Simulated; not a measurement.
What r²SCAN and CCSD(T) cost for C5H9OPSi

C5H9OPSi (SMILES C[SiH](P)c1ccco1) has 17 atoms, and is taken here as neutral and with spin multiplicity 1. A run at the CCSD(T)/def2-SVP level (165 basis functions) finished in 61 s, on 4 threads of an Arm Neoverse V1. Every run below took under five minutes.

Neighbour distances include: Si–P 2.28 Å, Si–C 1.87 to 1.88 Å, C–O 1.35 to 1.38 Å, C–C 1.37 to 1.43 Å. Single points, computed with an electronic-structure code. Each one ran with 4 threads of an Arm Neoverse V1.

Method   Basis                       Energy (hartree)  Correlation energy (hartree)  Wall time  Notes
MP2      def2-TZVPP (396 functions)  −900.54781        −1.32131                      17 s       16 frozen orbitals
CCSD(T)  def2-SVP (165 functions)    −899.88509        −1.18311                      61 s       16 frozen orbitals

No ratio is drawn from the two times, since the runs differ in settings.

Another geometry was used too. Neighbour distances include: Si–P 2.26 Å, Si–C 1.88 to 1.90 Å, C–O 1.34 to 1.36 Å, C–C 1.36 to 1.41 Å. Single point, computed with an electronic-structure code. Settings: def2-SVP (165 functions); no search from other starts. r²SCAN-D4 took 2.8 s on 4 threads of an Arm Neoverse V1. Result: energy −901.41106 hartree.

The CCSD(T)/def2-SVP run was launched with:
    dft run input.yaml --threads 4 --pin off --max-ram 7830MiB --events-out events.jsonl --progress --plain --runs-dir runs

Each time is the wall time of a single run on a host shared with other jobs, which makes it rough. The program was a development build of December 2026, and later builds may differ in speed. Unless noted, its times include a search for a lower state from other starts. The results hold for the settings shown, and need not be converged.
